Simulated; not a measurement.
# The cost of calculations on Sc4BSb3

The system is a crystal of composition Sc4BSb3. A run at the r²SCAN level (8 atoms, 8×8×4 k mesh) took 2.1 min, on 1 thread of an Intel Xeon Platinum 8488C (Sapphire Rapids).

Cell: 8 atoms, space group Pmm2, edges of 3.711, 4.057 and 12.105 Å, angles of 90°, 22.78 Å³ per atom. Single points with forces and stress, computed with an electronic-structure code. Settings: no spin polarisation. Hardware for each run: 1 thread of an Intel Xeon Platinum 8488C (Sapphire Rapids).
- PBE (plane waves to 420 eV with PAW; 6×6×2 mesh): 22 s; no gap, pressure 0.0 GPa, largest force 0.068 eV/Å
- r²SCAN (plane waves to 500 eV with PAW; 8×8×4 mesh): 2.1 min; no gap, pressure −0.3 GPa, largest force 0.187 eV/Å

No ratio is drawn from the two times, since the runs differ in settings.

The r²SCAN run was launched with `dft run input.yaml --threads 1 --pin off --max-ram 2560MiB --backend cpu --events-out ev --progress --plain --runs-dir out`.

Times are wall-clock times, each measured once on a host shared with other jobs, which makes it rough. The times of the program are those of a development build of December 2026. The results hold for the settings shown, and need not be converged.
